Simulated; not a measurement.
# CH5SiSn: results and run times by method

CH5SiSn (SMILES [SiH2+][CH2][SnH]) has 8 atoms, and is taken here with a charge of +1 and with spin multiplicity 1. A run at the r²SCAN-D4/def2-SVP level (83 basis functions) took 1.3 s, on 2 threads of an Arm Neoverse V1. Every run below took under ten seconds.

Neighbour distances include: Sn–C 2.41 Å, Si–C 1.84 Å, Sn–H 1.86 Å, Si–H 1.46 Å. Single points, run with an electronic-structure code. Each run used 2 threads of an Arm Neoverse V1.
- r²SCAN-D4 (def2-SVP, 83 functions; no search from other starts; core potential): 1.3 s; energy −544.49252 hartree
- HF (STO-3G, 46 functions): 0.34 s; energy −6288.97278 hartree

No ratio is drawn from the two times, since the runs differ in settings.

The r²SCAN-D4/def2-SVP run was launched with `dft run input.yaml --threads 2 --pin off --max-ram 4350MiB --events-out events.jsonl --progress --plain --runs-dir runs`.

Each time is the wall time of a single run on a host shared with other jobs, which makes it rough. The times of the program are those of a development build of December 2026. Unless noted, its times include a search for a lower state from other starts. The results hold for the settings shown, and need not be converged.
